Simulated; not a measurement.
# Timings for Ba3Hf4Ti: PBE and r²SCAN

The system is a crystal of composition Ba3Hf4Ti. A run at the r²SCAN level (8 atoms, 10×10×2 k mesh) needed 58 s, on 1 thread of an Intel Xeon 6975P-C (Granite Rapids). Every run below took under a minute.

Cell: 8 atoms, space group P4/mmm, edges of 3.303, 3.303 and 21.358 Å, angles of 90°, 29.13 Å³ per atom. Single points with forces and stress, computed with an electronic-structure code. Settings: no spin polarisation. Each run used 1 thread of an Intel Xeon 6975P-C (Granite Rapids).

| Method | Basis | k mesh | Gap (eV) | Pressure (GPa) | Largest force (eV/Å) | Wall time |
| --- | --- | --- | --- | --- | --- | --- |
| PBE | PAW, 420 eV | 6×6×1 | none | 0.0 | 0.056 | 7.4 s |
| r²SCAN | PAW, 500 eV | 10×10×2 | none | −0.3 | 0.113 | 58 s |

No ratio is drawn from the two times, since the runs differ in settings.

The r²SCAN run was launched with `dft run input.yaml --threads 1 --pin off --max-ram 2560MiB --backend cpu --events-out ev --progress --plain --runs-dir out`.

Each time is the wall time of a single run on a host shared with other jobs, which makes it rough. The program was a development build of December 2026, and later builds may differ in speed. The results hold for the settings shown, and need not be converged.
